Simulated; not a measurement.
# Timings for Bi4Te4Br4: PBE, r²SCAN and more

The system is a slab of composition Bi4Te4Br4. A run at the r²SCAN level (12 atoms, 12×12×1 k mesh) finished in 54 s, on 4 threads of an Intel Xeon 6975P-C (Granite Rapids). Every run below took under five minutes.

Cell: 12 atoms, edges of 4.266, 4.266 and 39.061 Å, angles of 90°, 90° and 120°. Single points, computed with an electronic-structure code. Settings: a 12×12×1 k mesh. Hardware for each run: 4 threads of an Intel Xeon 6975P-C (Granite Rapids).

| Method | Basis | Gap (eV) | Wall time | Notes |
| --- | --- | --- | --- | --- |
| LDA | PAW, 420 eV | none | 25 s | no spin polarisation |
| PBE+SOC | fully relativistic PAW, 420 eV | none | 2.6 min | noncollinear spin |
| r²SCAN | PAW, 500 eV | none | 54 s | no spin polarisation; also fields on a grid |

No ratio to PBE+SOC is drawn for r²SCAN, since the runs differ in settings.

The r²SCAN run was launched with `dft run input.yaml --threads 4 --pin off --max-ram 11776MiB --backend cpu --events-out ev --progress --plain --runs-dir out`.

Times are wall-clock times, each measured once on a host shared with other jobs, which makes it rough. The times of the program are those of a development build of December 2026. With spin, its times can include a search for a lower state. The results hold for the settings shown, and need not be converged.
